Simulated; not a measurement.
How long does CCSDT(Q) take for BGeN?

BGeN has 3 atoms, and is taken here as neutral and with spin multiplicity 5, which need not be its ground state. A run at the CCSDT(Q)/cc-pVTZ level (103 basis functions) needed 22 s, on one NVIDIA H100 GPU and 2 threads of an AMD EPYC 7R13 (Zen 3).

Neighbour distances: Ge–N 1.80 Å, B–N 1.27 Å. Single points, computed with an electronic-structure code. Settings: cc-pVTZ (103 functions); unrestricted.

Method    Energy (hartree)  Correlation energy (hartree)  Wall time  Hardware                                            Notes
PBE       −2156.01986       –                             2.3 s      1 × NVIDIA H100 + 2 threads, AMD EPYC 7R13 (Zen 3)
r²SCAN    −2156.39206       –                             3.1 s      1 × NVIDIA H100 + 2 threads, AMD EPYC 7R13 (Zen 3)
HF        −2154.41149       –                             2.9 s      1 thread, AMD EPYC 7R13 (Zen 3)
B3LYP     −2156.47713       –                             3.4 s      1 × NVIDIA H100 + 2 threads, AMD EPYC 7R13 (Zen 3)
PBE0      −2156.07682       –                             2.8 s      1 × NVIDIA H100 + 2 threads, AMD EPYC 7R13 (Zen 3)
ωB97M-V   −2156.29217       –                             6.5 s      1 × NVIDIA H100 + 2 threads, AMD EPYC 7R13 (Zen 3)
B2PLYP    −2155.96122       –                             3.2 s      1 × NVIDIA H100 + 2 threads, AMD EPYC 7R13 (Zen 3)  16 frozen orbitals
RPA@PBE   −2154.89210       −0.53276                      4.0 s      1 × NVIDIA H100 + 2 threads, AMD EPYC 7R13 (Zen 3)  16 frozen orbitals
CCSD(T)   −2154.74045       −0.32893                      10 s       1 × NVIDIA H100 + 2 threads, AMD EPYC 7R13 (Zen 3)  16 frozen orbitals
CCSDT(Q)  −2154.74290       −0.33138                      22 s       1 × NVIDIA H100 + 2 threads, AMD EPYC 7R13 (Zen 3)  16 frozen orbitals

No ratio to PBE is drawn for the higher levels, because of searches for a lower state. CCSDT(Q) lies 2.45 millihartree below CCSD(T).

The CCSDT(Q) run was launched with:
    dft run in.yaml --threads 2 --pin off --events-out ev --progress --plain --max-ram 15360MiB --backend cuda --devices 0, --max-vram 18GiB

Times are wall-clock times, each measured once on a shared host, where other jobs can slow it. Other jobs may have used the GPU too. The program was a development build of December 2026, and later builds may differ in speed. Unless noted, its times include a search for a lower state from other starts. The results hold for the settings shown, and need not be converged.
